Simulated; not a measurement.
# C2H7GaSn at 11 levels of theory: results, times and hardware

C2H7GaSn (SMILES C=[C]([GaH2])[SnH3]) has 11 atoms, and is taken here as neutral and with spin multiplicity 1. A run at the CCSD(T)/def2-TZVPP level (258 basis functions) finished in 14 s, on one NVIDIA H100 GPU and 2 threads of an AMD EPYC 7R13 (Zen 3). Every run below took under a minute.

Neighbour distances include: Sn–C 2.13 Å, Ga–C 1.96 Å, C–C 1.34 Å, Sn–H 1.71 Å. Single points, computed with an electronic-structure code. Settings: core potential.

| Method | Basis | Energy (hartree) | Correlation energy (hartree) | HOMO–LUMO gap (eV) | Dipole (D) | Wall time | Hardware | Notes |
| --- | --- | --- | --- | --- | --- | --- | --- | --- |
| LDA | def2-TZVPP (258 functions) | −2215.38262 | – | 3.37 | – | 2.3 s | 2 threads, AMD EPYC 7R13 (Zen 3) |  |
| revPBE-D4 | def2-TZVPP (258 functions) | −2219.43439 | – | 3.56 | – | 3.5 s | 2 threads, AMD EPYC 7R13 (Zen 3) |  |
| B97M-V | def2-TZVPP (258 functions) | −2219.17351 | – | 3.84 | – | 16 s | 2 threads, AMD EPYC 7R13 (Zen 3) |  |
| r²SCAN-D4 | def2-TZVPP (258 functions) | −2219.54856 | – | 3.90 | 0.80 | 9.0 s | 2 threads, AMD EPYC 7R13 (Zen 3) | also forces |
| BHLYP-D4 | def2-TZVPP (258 functions) | −2219.39283 | – | 7.29 | – | 8.0 s | 2 threads, AMD EPYC 7R13 (Zen 3) |  |
| HSE06-D4 | def2-TZVPP (258 functions) | −2219.17685 | – | 4.68 | – | 7.5 s | 2 threads, AMD EPYC 7R13 (Zen 3) |  |
| PBE0-D4 | def2-TZVPP (258 functions) | −2219.18508 | – | 5.44 | – | 7.5 s | 2 threads, AMD EPYC 7R13 (Zen 3) |  |
| B2PLYP | def2-TZVPP (258 functions) | −2218.87518 | – | – | – | 12 s | 2 threads, AMD EPYC 7R13 (Zen 3) | 15 frozen orbitals |
| MP2 | def2-QZVPP (495 functions) | −2217.78763 | −1.37466 | – | – | 19 s | 1 × NVIDIA H100 + 2 threads, AMD EPYC 7R13 (Zen 3) | 15 frozen orbitals |
| RPA@PBE | def2-TZVPP (258 functions) | −2217.71922 | −1.42433 | – | – | 13 s | 2 threads, AMD EPYC 7R13 (Zen 3) | 15 frozen orbitals |
| CCSD(T) | def2-TZVPP (258 functions) | −2217.32583 | −0.95864 | – | – | 14 s | 1 × NVIDIA H100 + 2 threads, AMD EPYC 7R13 (Zen 3) | 15 frozen orbitals |

With matching settings and hardware, B97M-V/def2-TZVPP took about 6.7 times as long as LDA/def2-TZVPP, and PBE0-D4/def2-TZVPP about 3.3 times. No ratio to LDA/def2-TZVPP is drawn for the other higher levels, because of different hardware or settings or possibly different loads on the hosts. A busy host probably lengthened the run of MP2/def2-QZVPP.

The CCSD(T)/def2-TZVPP run was launched with `dft run in.yaml --threads 2 --pin off --events-out ev --progress --plain --max-ram 32768MiB --backend cuda --devices 0, --max-vram 18GiB`.

Each time is the wall time of a single run on a host shared with other jobs, which makes it rough. Other jobs may have used the GPU too. The times of the program are those of a development build of December 2026. Unless noted, its times include a search for a lower state from other starts. Results belong to these settings; their convergence is not shown here.
